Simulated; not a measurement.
# What PBE and PBE0 cost for VP2H6Br2

VP2H6Br2 has 11 atoms, and is taken here with a charge of −1 and with spin multiplicity 3, which need not be its ground state. A run at the PBE0-D4/def2-TZVPD level (302 basis functions) took 54 s, on 4 threads of an Intel Xeon 6975P-C (Granite Rapids). Every run below took under a minute.

Neighbour distances: V–Br 2.40 to 2.46 Å, V–P 2.45 to 2.46 Å, P–H 1.42 Å. Single points, computed with an electronic-structure code. Settings: def2-TZVPD (302 functions); unrestricted; no search from other starts. Each one ran with 4 threads of an Intel Xeon 6975P-C (Granite Rapids).

| Method | Energy (hartree) | Wall time | Notes |
| --- | --- | --- | --- |
| PBE-D4 | −6777.49873 | 7.0 s | started from an earlier run |
| r²SCAN-D4 | −6778.70582 | 30 s | started from an earlier run |
| PBE0-D4 | −6777.74786 | 54 s |  |

No ratio to PBE-D4 is drawn for r²SCAN-D4 or PBE0-D4, because of different settings or a start from an earlier run. The highest filled level lies above zero in at least one run, where the extra charge is then held only by the finite basis. ⟨S²⟩ of the unrestricted determinant reaches 2.29, against 2.00 for a pure spin state.

The PBE0-D4 run was launched with `dft run in.yaml --threads 4 --pin off --events-out ev --progress --plain --max-ram 8704MiB`.

Times are wall-clock times, each measured once on a host shared with other jobs, which makes it rough. The program was a development build of December 2026, and later builds may differ in speed. Results belong to these settings; their convergence is not shown here.
